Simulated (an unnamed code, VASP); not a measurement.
How long does r²SCAN take for WAg2O4?

The system is a crystal of composition WAg2O4. A relaxation of cell and atoms at the r²SCAN+rVV10 level (7 atoms, 6×6×6 k mesh) finished in 4.0 min in the unnamed code, on 4 threads of an Arm Neoverse V1.

Starting cell: 7 atoms, space group I-42m, edges of 5.869 Å, angles of 125.8°, 125.8° and 80.3°, 18.35 Å³ per atom. Relaxation of cell and atoms, run with the unnamed code. Settings: plane waves to 500 eV with PAW; a 6×6×6 k mesh; no spin polarisation. r²SCAN+rVV10 took 4.0 min on 4 threads of an Arm Neoverse V1. Result: relaxed volume 15.38 Å³/atom, gap 1.70 eV.

The cell is the same as at the start above. Single point with forces and stress, run with VASP 6.6.1. Settings: plane waves to 600 eV with PAW (Ag, O, W_sv); a 6×6×6 k mesh; no spin polarisation. PBEsol result: gap 1.35 eV, pressure 1.0 GPa, largest force 0.424 eV/Å.

The r²SCAN+rVV10 run was launched with:
    dft run input.yaml --threads 4 --pin off --max-ram 4608MiB --backend cpu --events-out ev --progress --plain --runs-dir out

Times are wall-clock times, each measured once on a host shared with other jobs, which makes it rough. The unnamed code was a development build of December 2026, and later builds may differ in speed. Gaps are read on the k mesh, which can miss the band edges. Results belong to these settings; their convergence is not shown here.
